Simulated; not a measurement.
# CdP2 at 2 levels of theory: results, times and hardware

The system is a crystal of composition CdP2. A relaxation of cell and atoms at the r²SCAN level (6 atoms, 4×3×6 k mesh) took 56 s, on 1 thread of an Intel Xeon 6975P-C (Granite Rapids). Every run below took under five minutes.

Starting cell: 6 atoms, space group Pnnm, edges of 5.491, 6.353 and 3.141 Å, angles of 90°, 18.26 Å³ per atom. Relaxation of cell and atoms, computed with an electronic-structure code. Further output: fields on a grid. Settings: plane waves to 500 eV with PAW; a 4×3×6 k mesh; no spin polarisation. r²SCAN took 56 s on 1 thread of an Intel Xeon 6975P-C (Granite Rapids). Result: relaxed volume 19.93 Å³/atom, no gap.

Starting cell: 6 atoms, space group Pnnm, edges of 5.177, 6.325 and 3.840 Å, angles of 90°, 20.96 Å³ per atom. Relaxation of cell and atoms, computed with an electronic-structure code. Settings: plane waves to 420 eV with PAW; a 3×3×4 k mesh; no spin polarisation. PBE took 60 s on 1 thread of an Intel Xeon at 2.7 GHz. Result: relaxed volume 22.32 Å³/atom, no gap.

The r²SCAN run was launched with `dft run input.yaml --threads 1 --pin off --max-ram 2560MiB --backend cpu --events-out ev --progress --plain --runs-dir out`.

Each time is the wall time of a single run on a host shared with other jobs, which makes it rough. The program was a development build of December 2026, and later builds may differ in speed. The results hold for the settings shown, and need not be converged.
